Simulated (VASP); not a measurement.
# How long does r²SCAN take for CmN2?

The system is a crystal of composition CmN2. A run at the r²SCAN level (3 atoms, 12×12×6 k mesh) finished in 26 min in VASP, with 1 MPI rank on an Intel Xeon.

Cell: 3 atoms, space group P-3m1, edges of 3.495, 3.495 and 6.527 Å, angles of 90°, 90° and 120°, 23.02 Å³ per atom. Single points with forces and stress, run with VASP 6.6.1. Settings: a 12×12×6 k mesh.
- PBE (plane waves to 600 eV with PAW (Cm, N); no spin polarisation): 7.3 min with 1 MPI rank on an AMD EPYC (Zen 3); no gap, pressure −8.5 GPa, largest force 0.640 eV/Å
- r²SCAN (plane waves to 800 eV with PAW (Cm, N); spin-polarised; also populations): 26 min with 1 MPI rank on an Intel Xeon; gap 0.38 eV, pressure 2.4 GPa, largest force 0.338 eV/Å, net moment 4.00 μB

No ratio is drawn from the two times, since the runs differ in hardware and settings. The time of r²SCAN includes a first step with PBE, which took 8.5 min.

Each step of the r²SCAN run was launched with `mpirun -np 1 vasp_std > vasp.out`.

Each time is the wall time of a single run on a host shared with other jobs, which makes it rough. Gaps are read on the k mesh, which can miss the band edges. Some runs may not have reached the lowest state. The results hold for the settings shown, and need not be converged.
